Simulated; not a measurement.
Timings for Si2H4SF2: LDA, CCSD(T) and more

Si2H4SF2 (SMILES F[SiH2][SiH](F)S) has 9 atoms, and is taken here as neutral and with spin multiplicity 1. A run at the CCSD(T)/def2-TZVPP level (244 basis functions) took 2.3 min, on 4 threads of an Arm Neoverse V1. Every run below took under five minutes.

Neighbour distances include: Si–S 2.12 Å, Si–Si 2.35 Å, Si–F 1.60 to 1.61 Å, S–H 1.35 Å. Single points, run with an electronic-structure code. Hardware for each run: 4 threads of an Arm Neoverse V1.

Method     Basis                       Energy (hartree)  Correlation energy (hartree)  HOMO–LUMO gap (eV)  Dipole (D)  Wall time  Notes
LDA        def2-TZVPP (244 functions)  −1174.56306       –                             4.65                –           1.9 s
BLYP-D4    def2-TZVPP (244 functions)  −1179.53520       –                             4.78                –           2.0 s
B97M-V     def2-TZVPP (244 functions)  −1179.22471       –                             5.29                –           9.5 s
r²SCAN-D4  def2-TZVPP (244 functions)  −1179.38705       –                             5.35                1.33        5.5 s      also forces
HSE06-D4   def2-TZVPP (244 functions)  −1178.94793       –                             6.06                –           3.7 s
LC-ωPBE    def2-TZVPP (244 functions)  −1179.14160       –                             11.68               –           2.9 s
PBE0-D4    def2-TZVPP (244 functions)  −1178.97708       –                             6.83                –           3.4 s
B2PLYP     def2-TZVPP (244 functions)  −1179.07334       –                             –                   –           5.5 s      17 frozen orbitals
MP2        def2-QZVPP (444 functions)  −1177.92744       −0.99870                      –                   –           19 s       17 frozen orbitals
RPA@PBE    def2-TZVPP (244 functions)  −1178.31030       −1.49639                      –                   –           5.5 s      17 frozen orbitals
CCSD(T)    def2-TZVPP (244 functions)  −1177.88215       −0.99275                      –                   –           2.3 min    17 frozen orbitals

On like hardware and at like settings, B2PLYP/def2-TZVPP took about 2.9 times as long as LDA/def2-TZVPP, RPA@PBE/def2-TZVPP about 2.9 times and CCSD(T)/def2-TZVPP about 74 times. No ratio to LDA/def2-TZVPP is drawn for r²SCAN-D4/def2-TZVPP or MP2/def2-QZVPP, since the runs differ in settings.

The CCSD(T)/def2-TZVPP run was launched with:
    dft run in.yaml --threads 4 --pin off --events-out ev --progress --plain --max-ram 10444MiB

Each time is the wall time of a single run on a shared host, where other jobs can slow it. The times of the program are those of a development build of December 2026. Unless noted, its times include a search for a lower state from other starts. The results hold for the settings shown, and need not be converged.
